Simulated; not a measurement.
Na3H3 at 2 levels of theory: results, times and hardware

Na3H3 has 6 atoms, and is taken here with a charge of −1 and with spin multiplicity 2. A run at the PBE0-D4/def2-TZVPD level (132 basis functions) needed 2.4 s, on 4 threads of an Arm Neoverse V2, building on an earlier run. Every run below took under ten seconds.

Neighbour distances: Na–Na 3.05 Å, Na–H 2.09 to 2.12 Å. Single points, computed with an electronic-structure code. Settings: def2-TZVPD (132 functions); unrestricted; no search from other starts; started from an earlier run. Hardware for each run: 4 threads of an Arm Neoverse V2.

Method   Energy (hartree)  Wall time
PBE-D4   −488.31138        2.6 s
PBE0-D4  −488.35387        2.4 s

No cost ratio is given, because of a start from an earlier run. The highest filled level lies above zero in at least one run, where the extra charge is then held only by the finite basis.

The PBE0-D4 run was launched with:
    dft run in.yaml --threads 4 --pin off --events-out ev --progress --plain --max-ram 3916MiB

Each time is the wall time of a single run on a host shared with other jobs, which makes it rough. The times of the program are those of a development build of December 2026. Results belong to these settings; their convergence is not shown here.
